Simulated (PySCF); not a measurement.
# The cost of calculations on C3H8F3GeN

C3H8F3GeN (SMILES C[N]([GeH3])CC(F)(F)F) has 16 atoms, and is taken here as neutral and with spin multiplicity 1. A TDDFT calculation at the PBE0/def2-SVPD level (251 basis functions) finished in 1.7 min in PySCF, on 1 thread of an Arm Neoverse N1. Every run below took under five minutes.

Neighbour distances include: Ge–N 1.84 Å, C–F 1.34 to 1.35 Å, C–N 1.43 to 1.45 Å, C–C 1.53 Å. TDDFT calculations with polarisability, run with PySCF 2.14.0 (with in-house routines). Settings: density fitting. Hardware for each run: 1 thread of an Arm Neoverse N1.

| Method | Basis | Lowest singlet excitation (eV) | HOMO–LUMO gap (eV) | Wall time | Notes |
| --- | --- | --- | --- | --- | --- |
| B97-D | cc-pVDZ (165 functions) | 5.37 | 5.28 | 53 s | 1 singlet |
| PBE0 | def2-SVPD (251 functions) | 5.74 | 7.01 | 1.7 min | 6 singlets and 2 triplets; also fields on a grid |

No cost ratio is given, since the runs differ in settings.

Times are wall-clock times, each measured once on a host shared with other jobs, which makes it rough. Results belong to these settings; their convergence is not shown here.
